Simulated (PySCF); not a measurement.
# The cost of calculations on C8H10

C8H10 (SMILES C#CC1CCC12CC2) has 18 atoms, and is taken here as neutral and with spin multiplicity 1. An NMR calculation at the PBE0/pcSseg-1 level (186 basis functions) took 22 s in PySCF, on 1 thread of an Intel Xeon 6975P-C (Granite Rapids).

Neighbour distances: C–C 1.20 to 1.55 Å, C–H 1.05 to 1.09 Å. NMR calculations, run with PySCF 2.14.0 (with in-house routines). Settings: density fitting. Each one ran with 1 thread of an Intel Xeon 6975P-C (Granite Rapids).

| Method | Basis | Mean C shielding (ppm) | Mean H shielding (ppm) | HOMO–LUMO gap (eV) | Wall time | Notes |
| --- | --- | --- | --- | --- | --- | --- |
| BLYP | def2-SVP (162 functions) | 153.3 | 30.38 | 6.46 | 21 s |  |
| PBE0 | pcSseg-1 (186 functions) | 148.1 | 30.08 | 8.61 | 22 s | also field gradients |

No cost ratio is given, since the runs differ in settings.

Each time is the wall time of a single run on a host shared with other jobs, which makes it rough. Results belong to these settings; their convergence is not shown here.
